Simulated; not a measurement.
The cost of calculations on HgAl2Te4

The system is a crystal of composition HgAl2Te4. A relaxation of cell and atoms at the r²SCAN+rVV10 level (7 atoms, 4×4×4 k mesh) needed 59 s, on 4 threads of an Arm Neoverse V2. Every run below took under five minutes.

Starting cell: 7 atoms, space group P-42m, edges of 5.992, 5.992 and 6.018 Å, angles of 90°, 30.87 Å³ per atom. Relaxation of cell and atoms, run with an electronic-structure code. Settings: plane waves to 500 eV with PAW; a 4×4×4 k mesh; no spin polarisation. r²SCAN+rVV10 took 59 s on 4 threads of an Arm Neoverse V2. Result: relaxed volume 31.72 Å³/atom, gap 0.49 eV.

Starting cell: 7 atoms, space group P-42m, edges of 6.108, 6.108 and 6.187 Å, angles of 90°, 32.97 Å³ per atom. Relaxation of cell and atoms, run with an electronic-structure code. Further output: fields on a grid. Settings: plane waves to 420 eV with PAW; a 4×4×4 k mesh; no spin polarisation. PBEsol took 35 s on 4 threads of an Arm Neoverse V2. Result: relaxed volume 30.87 Å³/atom, gap 0.14 eV.

The r²SCAN+rVV10 run was launched with:
    dft run input.yaml --threads 4 --pin off --max-ram 4608MiB --backend cpu --events-out ev --progress --plain --runs-dir out

Times are wall-clock times, each measured once on a shared host, where other jobs can slow it. The program was a development build of December 2026, and later builds may differ in speed. Gaps are read on the k mesh, which can miss the band edges. Results belong to these settings; their convergence is not shown here.
